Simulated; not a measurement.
# How long does CCSD(T) take for C5H3BrN2?

C5H3BrN2 (SMILES C#Cc1[nH]ncc1Br) has 11 atoms, and is taken here as neutral and with spin multiplicity 1. A run at the CCSD(T)/def2-SVP level (145 basis functions) needed 1.9 min, on 2 threads of an Intel Xeon at 2.5 GHz (Skylake/Cascade Lake). Every run below took under five minutes.

Neighbour distances include: C–Br 1.87 Å, N–N 1.33 Å, C–N 1.33 to 1.37 Å, C–C 1.21 to 1.42 Å. Single points, computed with an electronic-structure code. Each run used 2 threads of an Intel Xeon at 2.5 GHz (Skylake/Cascade Lake).

| Method | Basis | Energy (hartree) | Correlation energy (hartree) | Wall time | Notes |
| --- | --- | --- | --- | --- | --- |
| MP2 | def2-TZVPP (307 functions) | −2873.85373 | −1.44917 | 42 s | 16 frozen orbitals |
| CCSD(T) | def2-SVP (145 functions) | −2873.01751 | −1.26689 | 1.9 min | 16 frozen orbitals |

No cost ratio is given, since the runs differ in settings.

Another geometry was used too. Neighbour distances include: C–Br 1.88 Å, N–N 1.33 Å, C–N 1.32 to 1.36 Å, C–C 1.20 to 1.40 Å. Single point, run with an electronic-structure code. Settings: def2-SVP (145 functions); no search from other starts. r²SCAN-D4 took 5.4 s on 2 threads of an Intel Xeon at 2.5 GHz (Skylake/Cascade Lake). Result: energy −2875.19126 hartree, HOMO–LUMO gap 4.32 eV.

The CCSD(T)/def2-SVP run was launched with `dft run input.yaml --threads 2 --pin off --max-ram 5220MiB --events-out events.jsonl --progress --plain --runs-dir runs`.

Each time is the wall time of a single run on a shared host, where other jobs can slow it. The times of the program are those of a development build of December 2026. Unless noted, its times include a search for a lower state from other starts. The results hold for the settings shown, and need not be converged.
